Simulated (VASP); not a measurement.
# How long does r²SCAN take for Ta16N16O?

The system is a supercell of composition Ta16N16O. A run at the r²SCAN level (33 atoms, 3×3×3 k mesh) finished in 66 min in VASP, with 1 MPI rank on an Intel Xeon (Emerald Rapids).

Cell: 33 atoms, edges of 7.648 Å, angles of 109.5°, 10.44 Å³ per atom. Single points with forces and stress, computed with VASP 6.6.1. Settings: a 3×3×3 k mesh; no spin polarisation.
- LDA (plane waves to 520 eV with PAW (N, O, Ta_pv)): 35 min with 1 MPI rank on an Intel Xeon; no gap, pressure −1.4 GPa, largest force 0.140 eV/Å
- PBEsol (plane waves to 520 eV with PAW (N, O, Ta_pv)): 31 min with 1 MPI rank on an Intel Xeon; no gap, pressure 4.6 GPa, largest force 0.072 eV/Å
- r²SCAN (plane waves to 580 eV with PAW (N, O, Ta_pv)): 66 min with 1 MPI rank on an Intel Xeon (Emerald Rapids); no gap, pressure 10.7 GPa, largest force 0.394 eV/Å

No ratio to LDA is drawn for r²SCAN, since the runs differ in hardware and settings. The time of r²SCAN includes a first step with PBE, which took 29 min.

Each step of the r²SCAN run was launched with `mpirun -np 1 vasp_std > vasp.out`.

Times are wall-clock times, each measured once on a shared host, where other jobs can slow it. Results belong to these settings; their convergence is not shown here.
